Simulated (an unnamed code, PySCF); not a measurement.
# C3H9FGe at 14 levels of theory: results, times and hardware

C3H9FGe (SMILES [CH3][Ge]([CH3])([CH3])[F]) has 14 atoms, and is taken here as neutral and with spin multiplicity 1. A run at the CCSD(T)/def2-TZVPP level (298 basis functions) needed 15 min in the unnamed code, on 4 threads of an Arm Neoverse V2.

Neighbour distances: Ge–F 1.76 Å, Ge–C 1.94 Å, C–H 1.09 Å. Single points, run with the unnamed code. Each run used 4 threads of an Arm Neoverse V2.

| Method | Basis | Energy (hartree) | Correlation energy (hartree) | HOMO–LUMO gap (eV) | Dipole (D) | Wall time | Notes |
| --- | --- | --- | --- | --- | --- | --- | --- |
| LDA | def2-TZVPP (298 functions) | −2291.79124 | – | 7.16 | – | 1.6 s |  |
| revPBE-D4 | def2-TZVPP (298 functions) | −2296.53680 | – | 7.14 | – | 2.7 s |  |
| B97M-V | def2-TZVPP (298 functions) | −2296.32545 | – | 7.64 | – | 11 s |  |
| r²SCAN-D4 | def2-TZVPP (298 functions) | −2296.62252 | – | 8.21 | 2.54 | 6.0 s | also forces |
| BHLYP-D4 | def2-TZVPP (298 functions) | −2296.62223 | – | 11.04 | – | 4.0 s |  |
| HSE06-D4 | def2-TZVPP (298 functions) | −2296.23303 | – | 8.49 | – | 4.3 s |  |
| PBE0-D4 | def2-TZVPP (298 functions) | −2296.24510 | – | 9.26 | – | 3.8 s |  |
| PBE-QIDH | def2-TZVPP (298 functions) | −2295.88860 | – | – | – | 7.5 s | 13 frozen orbitals |
| MP2 | def2-QZVPP (587 functions) | −2295.23369 | −1.36888 | – | – | 35 s | 13 frozen orbitals |
| RPA@PBE | def2-TZVPP (298 functions) | −2295.43384 | −1.68936 | – | – | 7.0 s | 13 frozen orbitals |
| CCSD(T) | def2-TZVPP (298 functions) | −2294.93880 | −1.12620 | – | – | 15 min | 13 frozen orbitals |

With matching settings and hardware, PBE-QIDH/def2-TZVPP took about 4.7 times as long as LDA/def2-TZVPP, RPA@PBE/def2-TZVPP about 4.4 times and CCSD(T)/def2-TZVPP about 550 times. No ratio to LDA/def2-TZVPP is drawn for r²SCAN-D4/def2-TZVPP or MP2/def2-QZVPP, since the runs differ in settings.

Neighbour distances: Ge–F 1.76 Å, Ge–C 1.94 Å, C–H 1.09 Å. Single points, run with PySCF 2.14.0. Settings: density fitting. Each one ran with 2 threads of an AMD EPYC 7R43 (Zen 3).

| Method | Basis | Energy (hartree) | Correlation energy (hartree) | HOMO–LUMO gap (eV) | Dipole (D) | Notes |
| --- | --- | --- | --- | --- | --- | --- |
| PBE-D4 | def2-TZVPP (298 functions) | −2296.16513 | – | 7.13 | 2.46 |  |
| r²SCAN-D4 | def2-TZVPP (298 functions) | −2296.62258 | – | 8.21 | 2.54 |  |
| ωB97M-V | def2-TZVPP (298 functions) | −2296.52600 | – | 12.86 | 2.56 |  |
| B2PLYP | def2-TZVPP (298 functions) | −2296.20749 | – | – | – | 13 frozen orbitals |
| MP2 | def2-TZVPP (298 functions) | −2294.86021 | −1.04768 | – | – | 13 frozen orbitals |
| CCSD(T) | def2-SVP (133 functions) | −2294.20927 | −0.92395 | – | – | 13 frozen orbitals |

The CCSD(T)/def2-TZVPP run was launched with `dft run in.yaml --threads 4 --pin off --events-out ev --progress --plain --max-ram 11315MiB`.

Times are wall-clock times, each measured once on a host shared with other jobs, which makes it rough. The unnamed code was a development build of December 2026, and later builds may differ in speed. Unless noted, its times include a search for a lower state from other starts. Results belong to these settings; their convergence is not shown here.
